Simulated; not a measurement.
What PBE and CCSD(T) cost for AlNH3S

AlNH3S has 6 atoms, and is taken here with a charge of −1 and with spin multiplicity 1. A run at the CCSD(T)/def2-TZVPPD level (187 basis functions) finished in 26 s, on 2 threads of an Arm Neoverse V2. Every run below took under a minute.

Neighbour distances include: Al–S 2.30 Å, Al–N 1.71 Å, S–H 1.34 Å, Al–H 1.61 Å. Single points, computed with an electronic-structure code. Settings: def2-TZVPPD (187 functions). Hardware for each run: 2 threads of an Arm Neoverse V2.

Method     Energy (hartree)  Correlation energy (hartree)  HOMO–LUMO gap (eV)  Wall time  Notes
PBE-D4     −696.92949        –                             –                   1.9 s
r²SCAN-D4  −697.21567        –                             –                   3.3 s
B3LYP-D4   −697.35325        –                             –                   2.8 s
PBE0-D4    −696.98022        –                             4.04                2.3 s
ωB97M-V    −697.23627        –                             –                   8.5 s
CCSD(T)    −696.28667        −0.55239                      –                   26 s       11 frozen orbitals

On like hardware and at like settings, r²SCAN-D4 took about 1.7 times as long as PBE-D4, ωB97M-V about 4.5 times and CCSD(T) about 13 times.

The CCSD(T) run was launched with:
    dft run in.yaml --threads 2 --pin off --events-out ev --progress --plain --max-ram 4352MiB

Times are wall-clock times, each measured once on a shared host, where other jobs can slow it. The times of the program are those of a development build of December 2026. Unless noted, its times include a search for a lower state from other starts. The results hold for the settings shown, and need not be converged.
